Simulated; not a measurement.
# How long does HSE06 take for Hf31O65?

The system is a supercell of composition Hf31O65 with a charge of +3 per cell. A run at the HSE06 level (96 atoms, 1×1×1 shifted k mesh) finished in 2.3 min, on one NVIDIA GB200 GPU and 8 threads of an Arm Neoverse V2.

Cell: 96 atoms, edges of 10.192, 10.353 and 10.541 Å, angles of 90°, 99.6° and 90°, 11.42 Å³ per atom. Single point with forces, populations and analysis of states, computed with an electronic-structure code. Settings: plane waves to 420 eV with PAW; a 1×1×1 shifted k mesh; spin-polarised; symmetry off. HSE06 took 2.3 min on one NVIDIA GB200 GPU and 8 threads of an Arm Neoverse V2. Result: gap 0.21 eV, largest force 1.440 eV/Å, net moment 1.00 μB.

At one k point in this cell, the results of HSE06 may be off. The forces show that the atoms are well away from equilibrium.

Starting cell: 96 atoms, edges of 10.192, 10.353 and 10.541 Å, angles of 90°, 99.6° and 90°, 11.42 Å³ per atom. Its atoms' positions may differ from those above. Relaxation of the atoms, run with an electronic-structure code. Further output: populations. Settings: plane waves to 420 eV with PAW; a 1×1×1 shifted k mesh; spin-polarised; symmetry off. PBEsol took 78 s on one NVIDIA GB200 GPU and 8 threads of an Arm Neoverse V2. Result: gap 0.06 eV, net moment 1.00 μB.

The HSE06 run was launched with `dft run in.yaml --threads 8 --pin off --max-ram 118750MiB --runs-dir r --events-out ev --progress --plain --backend cuda --devices 0, --max-vram 170GiB`.

Each time is the wall time of a single run on a host shared with other jobs, which makes it rough. Other jobs may have used the GPU too. The program was a development build of December 2026, and later builds may differ in speed. With spin, its times can include a search for a lower state. Gaps lie between the cell's highest filled and lowest empty level on the k mesh. Some runs may not have reached the lowest state. The results hold for the settings shown, and need not be converged.
